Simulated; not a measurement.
# The cost of calculations on Na32NH32

The system is a supercell of composition Na32NH32 with a charge of −1 per cell. A run at the r²SCAN level (65 atoms, 1×1×1 shifted k mesh) needed 4.3 s, on one NVIDIA GB300 GPU and 8 threads of an Arm Neoverse V2.

Cell: 65 atoms, edges of 9.586 Å, angles of 90°, 13.55 Å³ per atom. Single point with forces, populations and analysis of states, computed with an electronic-structure code. Settings: plane waves to 500 eV with PAW; a 1×1×1 shifted k mesh; no spin polarisation; symmetry off. r²SCAN took 4.3 s on one NVIDIA GB300 GPU and 8 threads of an Arm Neoverse V2. Result: gap 3.08 eV, largest force 0.391 eV/Å.

Starting cell: 65 atoms, edges of 9.586 Å, angles of 90°, 13.55 Å³ per atom. Its atoms' positions may differ from those above. Relaxation of the atoms, computed with an electronic-structure code. Further output: populations. Settings: plane waves to 420 eV with PAW; a 1×1×1 shifted k mesh; no spin polarisation; symmetry off. PBEsol took 19 s on one NVIDIA GB300 GPU and 8 threads of an Arm Neoverse V2. Result: gap 2.61 eV.

The r²SCAN run was launched with `dft run in.yaml --threads 8 --pin off --max-ram 118750MiB --runs-dir r --events-out ev --progress --plain --backend cuda --devices 0,`.

Times are wall-clock times, each measured once on a host shared with other jobs, which makes it rough. Other jobs may have used the GPU too. The program was a development build of December 2026, and later builds may differ in speed. Gaps lie between the cell's highest filled and lowest empty level on the k mesh. The results hold for the settings shown, and need not be converged.
